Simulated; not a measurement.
Timings for CH6BFSi2: LDA, CCSD(T) and more

CH6BFSi2 (SMILES FB[SiH]1C[SiH2]1) has 11 atoms, and is taken here as neutral and with spin multiplicity 1. A run at the CCSD(T)/def2-TZVPP level (261 basis functions) finished in 2.1 min, on 4 threads of an Arm Neoverse V2.

Neighbour distances include: Si–Si 2.27 Å, Si–C 1.88 to 1.91 Å, B–Si 1.99 Å, B–F 1.33 Å. Single points, computed with an electronic-structure code. Each one ran with 4 threads of an Arm Neoverse V2.

Method      Basis                       Energy (hartree)  Correlation energy (hartree)  HOMO–LUMO gap (eV)  Dipole (D)  Wall time  Notes
LDA         def2-TZVPP (261 functions)  −741.84790        –                             3.00                –           1.3 s
revPBE-D4   def2-TZVPP (261 functions)  −745.33329        –                             3.14                –           2.0 s
B97M-V      def2-TZVPP (261 functions)  −745.31364        –                             3.44                –           10 s
r²SCAN-D4   def2-TZVPP (261 functions)  −745.34770        –                             3.50                0.97        4.8 s      also forces
HSE06-D4    def2-TZVPP (261 functions)  −745.04115        –                             4.11                –           3.3 s
PBE0-D4     def2-TZVPP (261 functions)  −745.06328        –                             4.87                –           3.0 s
r²SCANh-D4  def2-TZVPP (261 functions)  −745.33675        –                             4.15                –           5.0 s
PBE-QIDH    def2-TZVPP (261 functions)  −744.85935        –                             –                   –           5.5 s      13 frozen orbitals
MP2         def2-QZVPP (491 functions)  −744.27513        −0.81731                      –                   –           21 s       13 frozen orbitals
RPA@PBE     def2-TZVPP (261 functions)  −744.66906        −1.30308                      –                   –           5.5 s      13 frozen orbitals
CCSD(T)     def2-TZVPP (261 functions)  −744.27481        −0.84181                      –                   –           2.1 min    13 frozen orbitals

With matching settings and hardware, PBE-QIDH/def2-TZVPP took about 4.2 times as long as LDA/def2-TZVPP, RPA@PBE/def2-TZVPP about 4.2 times and CCSD(T)/def2-TZVPP about 98 times. No ratio to LDA/def2-TZVPP is drawn for r²SCAN-D4/def2-TZVPP or MP2/def2-QZVPP, since the runs differ in settings.

The CCSD(T)/def2-TZVPP run was launched with:
    dft run in.yaml --threads 4 --pin off --events-out ev --progress --plain --max-ram 10444MiB

Each time is the wall time of a single run on a shared host, where other jobs can slow it. The program was a development build of December 2026, and later builds may differ in speed. Unless noted, its times include a search for a lower state from other starts. Results belong to these settings; their convergence is not shown here.
